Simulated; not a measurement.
CH3F2NOSi at 8 levels of theory: results, times and hardware

CH3F2NOSi has 9 atoms, and is taken here as neutral and with spin multiplicity 1. A run at the CCSD(T)/def2-TZVPP level (239 basis functions) finished in 3.5 min, on 4 threads of an Arm Neoverse V1. Every run below took under five minutes.

Neighbour distances include: Si–F 1.57 to 1.58 Å, Si–O 1.64 Å, Si–N 1.69 Å, Si–C 2.19 Å. Single points, run with an electronic-structure code. Each one ran with 4 threads of an Arm Neoverse V1.

Method     Basis                       Energy (hartree)  Correlation energy (hartree)  HOMO–LUMO gap (eV)  Dipole (D)  Wall time  Notes
PBE-D4     def2-TZVPP (239 functions)  −658.89577        –                             6.35                2.80        2.5 s      also forces
r²SCAN-D4  def2-TZVPP (239 functions)  −659.23260        –                             7.30                2.85        5.0 s      also forces
B3LYP-D4   def2-TZVPP (239 functions)  −659.45210        –                             8.15                2.92        4.5 s      also forces
PBE0-D4    def2-TZVPP (239 functions)  −658.92944        –                             8.76                –           3.1 s
ωB97X-V    def2-TZVPP (239 functions)  −659.25799        –                             13.18               –           8.0 s
B2PLYP     def2-TZVPP (239 functions)  −659.08168        –                             –                   –           6.5 s      10 frozen orbitals
MP2        def2-QZVPP (445 functions)  −658.44327        −1.31008                      –                   –           30 s       10 frozen orbitals
CCSD(T)    def2-TZVPP (239 functions)  −658.37045        −1.26470                      –                   –           3.5 min    10 frozen orbitals

At the same numerical settings on the same kind of machine, r²SCAN-D4/def2-TZVPP took about 2.0 times as long as PBE-D4/def2-TZVPP, and B3LYP-D4/def2-TZVPP about 1.8 times. No ratio to PBE-D4/def2-TZVPP is drawn for the other higher levels, since the runs differ in settings.

The CCSD(T)/def2-TZVPP run was launched with:
    dft run in.yaml --threads 4 --pin off --events-out ev --progress --plain --max-ram 10444MiB

Each time is the wall time of a single run on a host shared with other jobs, which makes it rough. The times of the program are those of a development build of December 2026. Unless noted, its times include a search for a lower state from other starts. The results hold for the settings shown, and need not be converged.
